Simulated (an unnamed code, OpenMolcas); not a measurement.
# C9H18O: TPSS and B3LYP

C9H18O (SMILES CCCCCCCC(C)=O) has 28 atoms, and is taken here as neutral and with spin multiplicity 3, which need not be its ground state. A run at the B3LYP-D4/def2-TZVP level (418 basis functions) took 34 s in the unnamed code, on 4 threads of an Arm Neoverse V1.

Neighbour distances: C–O 1.21 Å, C–C 1.51 to 1.54 Å, C–H 1.09 to 1.10 Å. Single point with forces, computed with the unnamed code. Settings: def2-TZVP (418 functions); unrestricted. B3LYP-D4 took 34 s on 4 threads of an Arm Neoverse V1. Result: energy −429.10005 hartree, dipole 1.59 D.

Another geometry was used too. Neighbour distances: C–O 1.20 Å, C–C 1.51 to 1.53 Å, C–H 1.09 Å. Single point, run with OpenMolcas 26.06. Settings: ANO-L-VDZP (230 functions); unrestricted; RICD fitting; TPSS. Result: energy −429.08202 hartree, dipole 1.77 D.

The B3LYP-D4/def2-TZVP run was launched with `dft run input.yaml --threads 4 --pin off --max-ram 11264MiB --backend cpu --events-out ev --progress --plain --runs-dir out`.

Times are wall-clock times, each measured once on a host shared with other jobs, which makes it rough. The times of the unnamed code are those of a development build of December 2026. Unless noted, its times include a search for a lower state from other starts. The results hold for the settings shown, and need not be converged.
